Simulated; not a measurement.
# What PBE and r²SCAN cost for MgCu2O3

The system is a crystal of composition MgCu2O3. A run at the r²SCAN level (6 atoms, 8×8×10 k mesh) took 32 s, on 1 thread of an Arm Neoverse V2. Every run below took under a minute.

Cell: 6 atoms, space group P4/mmm, edges of 4.227, 4.227 and 3.854 Å, angles of 90°, 11.48 Å³ per atom. Single points with forces and stress, run with an electronic-structure code. Settings: an 8×8×10 k mesh; no spin polarisation. Each one ran with 1 thread of an Arm Neoverse V2.

| Method | Basis | Gap (eV) | Pressure (GPa) | Wall time |
| --- | --- | --- | --- | --- |
| PBE | PAW, 420 eV | none | 0.5 | 13 s |
| r²SCAN | PAW, 500 eV | none | −5.1 | 32 s |

No ratio is drawn from the two times, since the runs differ in settings.

The r²SCAN run was launched with `dft run input.yaml --threads 1 --pin off --max-ram 2560MiB --backend cpu --events-out ev --progress --plain --runs-dir out`.

Each time is the wall time of a single run on a shared host, where other jobs can slow it. The times of the program are those of a development build of December 2026. The results hold for the settings shown, and need not be converged.
